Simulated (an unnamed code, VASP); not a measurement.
# The cost of calculations on SnCl2

The system is a crystal of composition SnCl2. A run at the G₀W₀@PBE level (3 atoms, 6×6×4 k mesh) took 56 min in VASP, with 1 MPI rank on an Intel Xeon.

Cell: 3 atoms, space group P-3m1, edges of 4.230, 4.230 and 5.734 Å, angles of 90°, 90° and 120°, 29.62 Å³ per atom. Single points, computed with VASP 6.6.1. Settings: no spin polarisation.

| Method | Basis | k mesh | Gap (eV) | Pressure (GPa) | Largest force (eV/Å) | Wall time | Hardware | Notes |
| --- | --- | --- | --- | --- | --- | --- | --- | --- |
| PBE | PAW (Cl, Sn_d), 500 eV | 6×6×4 | 2.04 | 1.6 | 0.041 | 25 s | 1 MPI rank, Intel Xeon | also forces and stress |
| r²SCAN | PAW (Cl, Sn_d), 550 eV | 6×6×4 | 2.30 | 0.7 | 0.010 | 98 s | 1 MPI rank, Intel Xeon | also forces, stress and fields on a grid |
| HF | PAW (Cl, Sn_d), 400 eV | 6×6×4 | 8.42 | 5.0 | 0.185 | 29 min | 4 MPI ranks, Intel Xeon Platinum 8488C (Sapphire Rapids) | also forces and stress |
| HSE06 | PAW (Cl, Sn_d), 400 eV | 6×6×4 | 2.85 | 1.0 | 0.079 | 79 min | 1 MPI rank, Intel Xeon (Emerald Rapids) | also forces, stress and fields on a grid |
| PBE0 | PAW (Cl, Sn_d), 400 eV | 6×6×4 | 3.56 | 1.0 | 0.082 | 26 min | 4 MPI ranks, Intel Xeon Platinum 8375C (Ice Lake) | also forces and stress |
| G₀W₀@LDA | PAW (Cl_GW, Sn_d_GW), 500 eV | 3×3×2 | 3.15 | – | – | 5.0 min | 1 MPI rank, Intel Xeon | 134 bands; screening to 150 eV; PRECFOCK = Fast |
| G₀W₀@PBE | PAW (Cl_GW, Sn_d_GW), 500 eV | 6×6×4 | 3.11 | – | – | 56 min | 1 MPI rank, Intel Xeon | 158 bands; screening to 80 eV; PRECFOCK = Fast |

No ratio to PBE is drawn for the higher levels, since the runs differ in hardware or settings. The 3.15 eV of G₀W₀@LDA is a quasiparticle gap; its starting point has 1.83 eV. The times of r²SCAN, HF, HSE06 and PBE0 include a first step with PBE, which took 19 s, 6.0 s, 17 s and 10 s. Of the 56 min for G₀W₀@PBE, the GW step itself took 49 min.

The cell is the same as above. Single points, run with the unnamed code. Settings: no spin polarisation.

| Method | Basis | k mesh | Gap (eV) | Pressure (GPa) | Largest force (eV/Å) | Notes |
| --- | --- | --- | --- | --- | --- | --- |
| PBE | PAW, 420 eV | 12×12×4 | 2.04 | 1.7 | 0.038 | also forces, stress and bands on a path |
| r²SCAN | PAW, 500 eV | 12×12×4 | 2.29 | 0.7 | 0.016 | also forces, stress and bands on a path |
| PBE0 | PAW, 420 eV | 6×6×4 | 3.55 | 1.0 | 0.085 | also forces, stress and bands on a path |
| G₀W₀@PBE | PAW, 420 eV | 6×6×2 | 3.36 | – | – | 614 empty bands; screening to 210 eV; contour deformation |

No ratio to PBE is drawn for r²SCAN, PBE0 or G₀W₀@PBE, since the runs differ in hardware or settings. The 3.36 eV of G₀W₀@PBE is a quasiparticle gap; its starting point has 2.04 eV.

Starting cell: 3 atoms, space group P-3m1, edges of 4.250, 4.250 and 5.784 Å, angles of 90°, 90° and 120°, 30.15 Å³ per atom. Relaxations of cell and atoms, computed with VASP 6.6.1. Settings: a 6×6×4 k mesh; no spin polarisation. Hardware for each run: 1 MPI rank on an Intel Xeon.

| Method | Basis | Relaxed volume (Å³/atom) | Gap (eV) | Wall time |
| --- | --- | --- | --- | --- |
| PBE-D4 | PAW (Cl, Sn_d), 500 eV | 30.43 | 2.11 | 2.8 min |
| r²SCAN+rVV10 | PAW (Cl, Sn_d), 550 eV | 29.52 | 2.23 | 29 min |

No cost ratio is given, since the runs differ in settings. The time of r²SCAN+rVV10 includes a first relaxation with PBE, which took 4.6 min.

Each step of the G₀W₀@PBE (VASP) run was launched with `mpirun -np 1 vasp_std > vasp.out`.

Each time is the wall time of a single run on a shared host, where other jobs can slow it. Gaps are read on the k mesh, which can miss the band edges. The results hold for the settings shown, and need not be converged.
